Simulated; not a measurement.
# How long does HSE06 take for Hf15TaSi16O64?

The system is a supercell of composition Hf15TaSi16O64 with a charge of −1 per cell. A run at the HSE06 level (96 atoms, 1×1×1 k mesh) finished in 72 s, on one NVIDIA H100 GPU and 4 threads of an AMD EPYC 7R13 (Zen 3), building on an earlier run. Every run below took under five minutes.

Cell: 96 atoms, edges of 11.159 Å, angles of 106.9°, 106.9° and 114.8°, 11.07 Å³ per atom. Single points with forces, computed with an electronic-structure code. Settings: spin-polarised; total moment held. Hardware for each run: one NVIDIA H100 GPU and 4 threads of an AMD EPYC 7R13 (Zen 3).

| Method | Basis | k mesh | Gap (eV) | Largest force (eV/Å) | Net moment (μB) | Wall time | Notes |
| --- | --- | --- | --- | --- | --- | --- | --- |
| PBE | PAW (an earlier set), 420 eV | 2×2×2 shifted | 0.47 | 0.043 | 2.00 | 41 s | started from an earlier run; also populations, field gradients and analysis of states |
| r²SCAN | PAW (an earlier set), 500 eV | 1×1×1 | 0.84 | 0.530 | 2.00 | 7.7 s |  |
| HSE06 | PAW (an earlier set), 420 eV | 1×1×1 | 1.78 | 0.724 | 2.00 | 72 s | started from an earlier run; also populations, field gradients and analysis of states |

No ratio to PBE is drawn for r²SCAN or HSE06, since the runs differ in settings.

Times are wall-clock times, each measured once on a host shared with other jobs, which makes it rough. Other jobs may have used the GPU too. The program was a development build of December 2026, and later builds may differ in speed. With spin, its times can include a search for a lower state. Gaps lie between the cell's highest filled and lowest empty level on the k mesh. The 1×1×1 mesh is coarse, and a denser one would cost more. Results belong to these settings; their convergence is not shown here.
